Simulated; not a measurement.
# V2N2: results and run times by method

The system is a wire of composition V2N2. A relaxation of the atoms and part of the cell at the r²SCAN level (4 atoms, 1×1×17 k mesh) took 7.3 min, on 2 threads of an Intel Xeon at 2.5 GHz (Skylake/Cascade Lake).

Starting cell: 4 atoms, edges of 10.900, 9.300 and 3.697 Å, angles of 90°. Relaxation of the atoms and part of the cell, run with an electronic-structure code. Further output: populations and fields on a grid. Settings: plane waves to 500 eV with PAW; a 1×1×17 k mesh; spin-polarised. r²SCAN took 7.3 min on 2 threads of an Intel Xeon at 2.5 GHz (Skylake/Cascade Lake). Result: no gap, net moment 4.00 μB.

Another structure of this composition, at the start: 4 atoms, edges of 10.900, 9.300 and 3.705 Å, angles of 90°. Relaxation of the atoms and part of the cell, computed with an electronic-structure code. Further output: populations and fields on a grid. Settings: plane waves to 420 eV with PAW; a 1×1×17 k mesh; spin-polarised. PBE took 45 s on 2 threads of an Intel Xeon Platinum 8488C (Sapphire Rapids). Result: no gap, net moment 3.40 μB.

The r²SCAN run was launched with `dft run input.yaml --threads 2 --pin off --max-ram 5120MiB --backend cpu --events-out ev --progress --plain --runs-dir out`.

Each time is the wall time of a single run on a shared host, where other jobs can slow it. The times of the program are those of a development build of December 2026. With spin, its times can include a search for a lower state. The 1×1×17 mesh is coarse, and a denser one would cost more. Some runs may not have reached the lowest state. The results hold for the settings shown, and need not be converged.
